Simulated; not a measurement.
How long does CCSD(T) take for C2H5F2NO?

C2H5F2NO (SMILES CNC(O)(F)F) has 11 atoms, and is taken here as neutral and with spin multiplicity 1. A run at the CCSD(T)/def2-TZVPP level (256 basis functions) finished in 5.2 min, on 4 threads of an Arm Neoverse V1. Every run below took under ten minutes.

Neighbour distances include: C–F 1.36 Å, C–O 1.36 Å, C–N 1.41 to 1.45 Å, O–H 0.96 Å. Single points, run with an electronic-structure code. Each one ran with 4 threads of an Arm Neoverse V1.

Method     Basis                       Energy (hartree)  Correlation energy (hartree)  HOMO–LUMO gap (eV)  Dipole (D)  Wall time  Notes
PBE-D4     def2-TZVPP (256 functions)  −408.64878        –                             6.36                2.77        2.8 s      also forces
r²SCAN-D4  def2-TZVPP (256 functions)  −408.88540        –                             7.47                2.85        5.5 s      also forces
PBE0-D4    def2-TZVPP (256 functions)  −408.65881        –                             8.77                –           3.2 s
ωB97M-V    def2-TZVPP (256 functions)  −408.95391        –                             12.57               2.88        13 s       also forces
ωB97X-V    def2-TZVPP (256 functions)  −408.94743        –                             13.16               –           8.0 s
B2PLYP     def2-TZVPP (256 functions)  −408.80835        –                             –                   –           7.0 s      6 frozen orbitals
MP2        def2-QZVPP (492 functions)  −408.43222        −1.38500                      –                   –           25 s       6 frozen orbitals
CCSD(T)    def2-TZVPP (256 functions)  −408.37798        −1.34881                      –                   –           5.2 min    6 frozen orbitals

With matching settings and hardware, r²SCAN-D4/def2-TZVPP took about 2.0 times as long as PBE-D4/def2-TZVPP, and ωB97M-V/def2-TZVPP about 4.5 times. No ratio to PBE-D4/def2-TZVPP is drawn for the other higher levels, since the runs differ in settings.

The CCSD(T)/def2-TZVPP run was launched with:
    dft run in.yaml --threads 4 --pin off --events-out ev --progress --plain --max-ram 10444MiB

Each time is the wall time of a single run on a host shared with other jobs, which makes it rough. The times of the program are those of a development build of December 2026. Unless noted, its times include a search for a lower state from other starts. Results belong to these settings; their convergence is not shown here.
